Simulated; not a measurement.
# How long does HSE06 take for Si8CHO15?

The system is a supercell of composition Si8CHO15. A run at the HSE06 level (25 atoms, 1×1×1 shifted k mesh) needed 14 s, on 8 threads of an Intel Xeon 6975P-C (Granite Rapids), building on an earlier run. Every run below took under a minute.

Cell: 25 atoms, edges of 8.726, 8.726 and 7.186 Å, angles of 65.7°, 65.7° and 48.6°, 14.65 Å³ per atom. Single points with forces, computed with an electronic-structure code. Settings: a 1×1×1 shifted k mesh; spin-polarised; total moment held. Hardware for each run: 8 threads of an Intel Xeon 6975P-C (Granite Rapids).

| Method | Basis | Gap (eV) | Largest force (eV/Å) | Net moment (μB) | Wall time | Notes |
| --- | --- | --- | --- | --- | --- | --- |
| PBE | PAW (an earlier set), 550 eV | 1.89 | 0.022 | 1.00 | 2.2 s |  |
| r²SCAN | PAW (an earlier set), 500 eV | 2.83 | 0.353 | 1.00 | 3.6 s |  |
| HSE06 | PAW (an earlier set), 420 eV | 3.74 | 0.433 | 1.00 | 14 s | started from an earlier run; also populations, field gradients and analysis of states |

No ratio to PBE is drawn for r²SCAN or HSE06, since the runs differ in settings.

The HSE06 run was launched with `dft run input.yaml --threads 8 --pin off --max-ram 19783MiB --backend cpu --events-out ev --progress --plain --runs-dir out`.

Each time is the wall time of a single run on a host shared with other jobs, which makes it rough. The times of the program are those of a development build of December 2026. With spin, its times can include a search for a lower state. Gaps lie between the cell's highest filled and lowest empty level on the k mesh. The 1×1×1 mesh is coarse, and a denser one would cost more. Results belong to these settings; their convergence is not shown here.
